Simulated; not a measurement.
# CH4NSi at 6 levels of theory: results, times and hardware

CH4NSi has 7 atoms, and is taken here with a charge of +1 and with spin multiplicity 1. A run at the CCSD(T)/def2-TZVPP level (160 basis functions) finished in 18 s, on 2 threads of an Arm Neoverse V1. Every run below took under a minute.

Neighbour distances include: Si–N 1.84 Å, Si–C 1.65 Å, C–N 1.53 Å, Si–H 1.47 Å. Single points, computed with an electronic-structure code. Settings: def2-TZVPP (160 functions). Hardware for each run: 2 threads of an Arm Neoverse V1.
- PBE-D4: 1.5 s; energy −384.15828 hartree
- r²SCAN-D4: 3.4 s; energy −384.33586 hartree
- B3LYP-D4: 2.1 s; energy −384.44623 hartree
- PBE0-D4: 2.1 s; energy −384.18660 hartree, HOMO–LUMO gap 5.40 eV
- ωB97M-V: 7.0 s; energy −384.35729 hartree
- CCSD(T) (7 frozen orbitals): 18 s; energy −383.77855 hartree, correlation energy −0.52629 hartree

At the same numerical settings on the same kind of machine, r²SCAN-D4 took about 2.2 times as long as PBE-D4, ωB97M-V about 4.7 times and CCSD(T) about 12 times.

The CCSD(T) run was launched with `dft run in.yaml --threads 2 --pin off --events-out ev --progress --plain --max-ram 4352MiB`.

Each time is the wall time of a single run on a host shared with other jobs, which makes it rough. The program was a development build of December 2026, and later builds may differ in speed. Unless noted, its times include a search for a lower state from other starts. Results belong to these settings; their convergence is not shown here.
